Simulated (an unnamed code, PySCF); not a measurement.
What OPBE and PBE0 cost for C3H4F2O3

C3H4F2O3 (SMILES O=COCOC(F)F) has 12 atoms, and is taken here as neutral and with spin multiplicity 1. An NMR calculation at the PBE0/pcSseg-1 level (156 basis functions) needed 15 s in PySCF, on 1 thread of an Arm Neoverse V1.

Neighbour distances: C–F 1.33 to 1.36 Å, C–O 1.19 to 1.42 Å, C–H 1.10 to 1.11 Å. NMR calculations with field gradients, run with PySCF 2.14.0 (with in-house routines). Settings: density fitting. Each run used 1 thread of an Arm Neoverse V1.

Method  Basis                     Mean C shielding (ppm)  Mean H shielding (ppm)  HOMO–LUMO gap (eV)  Wall time
OPBE    6-31G* (120 functions)    82.9                    25.73                   5.74                18 s
PBE0    pcSseg-1 (156 functions)  63.9                    24.99                   8.49                15 s

No cost ratio is given, since the runs differ in settings.

Another geometry was used too. Neighbour distances: C–F 1.35 to 1.36 Å, C–O 1.19 to 1.41 Å, C–H 1.10 Å. Single point, computed with the unnamed code. Settings: def2-SVP (132 functions); no search from other starts. r²SCAN-D4 result: energy −541.41310 hartree.

The r²SCAN-D4/def2-SVP run was launched with:
    dft run input.yaml --threads 4 --pin off --max-ram 7830MiB --events-out events.jsonl --progress --plain --runs-dir runs

Times are wall-clock times, each measured once on a host shared with other jobs, which makes it rough. The results hold for the settings shown, and need not be converged.
